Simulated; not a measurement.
# InBr2: results and run times by method

InBr2 has 3 atoms, and is taken here with a charge of −1 and with spin multiplicity 1. A run at the B3LYP5/def2-mTZVPP level (108 basis functions) finished in 1.1 s, on 4 threads of an Intel Xeon Platinum 8488C (Sapphire Rapids). Every run below took under ten seconds.

Neighbour distances: In–Br 2.50 Å. Single points with forces, run with an electronic-structure code. Settings: def2-mTZVPP (108 functions); core potential. Each run used 4 threads of an Intel Xeon Platinum 8488C (Sapphire Rapids).
- SVWN5: 2.2 s; energy −5331.25209 hartree
- B3LYP5: 1.1 s; energy −5338.40660 hartree

No cost ratio is given, since the runs differ in settings.

The B3LYP5 run was launched with `dft run in.yaml --threads 4 --pin off --events-out ev --progress --plain --max-ram 10444MiB`.

Each time is the wall time of a single run on a host shared with other jobs, which makes it rough. The program was a development build of December 2026, and later builds may differ in speed. Unless noted, its times include a search for a lower state from other starts. The results hold for the settings shown, and need not be converged.
